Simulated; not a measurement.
# Timings for Cd16Ge16As33: PBEsol and HSE06

The system is a supercell of composition Cd16Ge16As33. A run at the HSE06 level (65 atoms, 1×1×1 shifted k mesh) finished in 3.6 min, on one NVIDIA GB300 GPU and 8 threads of an Arm Neoverse V2.

Cell: 65 atoms, edges of 11.892, 11.892 and 11.306 Å, angles of 90°, 24.60 Å³ per atom. Single point with forces, populations and analysis of states, run with an electronic-structure code. Settings: plane waves to 420 eV with PAW; a 1×1×1 shifted k mesh; spin-polarised; symmetry off. HSE06 took 3.6 min on one NVIDIA GB300 GPU and 8 threads of an Arm Neoverse V2. Result: largest force 0.348 eV/Å.

At one k point in this cell, the results of HSE06 may be off.

Starting cell: 65 atoms, edges of 11.892, 11.892 and 11.306 Å, angles of 90°, 24.60 Å³ per atom. Its atoms' positions may differ from those above. Relaxation of the atoms, run with an electronic-structure code. Further output: populations. Settings: plane waves to 420 eV with PAW; a 1×1×1 shifted k mesh; spin-polarised; symmetry off. PBEsol took 30 s on one NVIDIA GB300 GPU and 8 threads of an Arm Neoverse V2. Result: gap 0.02 eV, net moment 0.55 μB.

The HSE06 run was launched with `dft run in.yaml --threads 8 --pin off --max-ram 118750MiB --runs-dir r --events-out ev --progress --plain --backend cuda --devices 0,`.

Times are wall-clock times, each measured once on a shared host, where other jobs can slow it. Other jobs may have used the GPU too. The program was a development build of December 2026, and later builds may differ in speed. With spin, its times can include a search for a lower state. Gaps lie between the cell's highest filled and lowest empty level on the k mesh. Results belong to these settings; their convergence is not shown here.
